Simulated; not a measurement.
# What HF and r²SCAN cost for C4H5F2NO

C4H5F2NO (SMILES O=CN=CCC(F)F) has 13 atoms, and is taken here as neutral and with spin multiplicity 1. A run at the r²SCAN-D4/def2-SVP level (137 basis functions) needed 1.7 s, on 4 threads of an Arm Neoverse V1.

Neighbour distances include: C–F 1.35 Å, C–O 1.20 Å, C–N 1.25 to 1.35 Å, C–C 1.50 to 1.53 Å. Single points, run with an electronic-structure code. Hardware for each run: 4 threads of an Arm Neoverse V1.

| Method | Basis | Energy (hartree) | Wall time | Notes |
| --- | --- | --- | --- | --- |
| r²SCAN-D4 | def2-SVP (137 functions) | −484.45925 | 1.7 s | no search from other starts |
| HF | STO-3G (45 functions) | −476.10875 | 0.20 s |  |

No ratio is drawn from the two times, since the runs differ in settings.

The r²SCAN-D4/def2-SVP run was launched with `dft run input.yaml --threads 4 --pin off --max-ram 7830MiB --events-out events.jsonl --progress --plain --runs-dir runs`.

Each time is the wall time of a single run on a shared host, where other jobs can slow it. The times of the program are those of a development build of December 2026. Unless noted, its times include a search for a lower state from other starts. The results hold for the settings shown, and need not be converged.
